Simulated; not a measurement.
# The cost of calculations on NS2F

NS2F (SMILES FSN=S) has 4 atoms, and is taken here as neutral and with spin multiplicity 1. A run at the CCSD(T)/def2-TZVPP level (146 basis functions) finished in 15 s, on 2 threads of an Intel Xeon at 2.7 GHz. Every run below took under a minute.

Neighbour distances: S–F 1.69 Å, N–S 1.50 to 1.57 Å. Single points, computed with an electronic-structure code. Each one ran with 2 threads of an Intel Xeon at 2.7 GHz.
- PBE0 (def2-TZVPD, 169 functions; also forces): 3.9 s; energy −950.57771 hartree, HOMO–LUMO gap 3.39 eV, dipole 1.16 D
- CCSD(T) (def2-TZVPP, 146 functions; 12 frozen orbitals): 15 s; energy −949.80353 hartree, correlation energy −0.87381 hartree

No ratio is drawn from the two times, since the runs differ in settings.

Another geometry was used too. Neighbour distances: S–F 1.77 Å, N–S 1.50 to 1.54 Å. Single point, computed with an electronic-structure code. Settings: def2-SVP (64 functions); no search from other starts. r²SCAN-D4 took 0.75 s on 2 threads of an Intel Xeon at 2.7 GHz. Result: energy −950.41008 hartree.

The CCSD(T)/def2-TZVPP run was launched with `dft run input.yaml --threads 2 --pin off --max-ram 4350MiB --events-out events.jsonl --progress --plain --runs-dir runs`.

Each time is the wall time of a single run on a host shared with other jobs, which makes it rough. The times of the program are those of a development build of December 2026. Unless noted, its times include a search for a lower state from other starts. The results hold for the settings shown, and need not be converged.
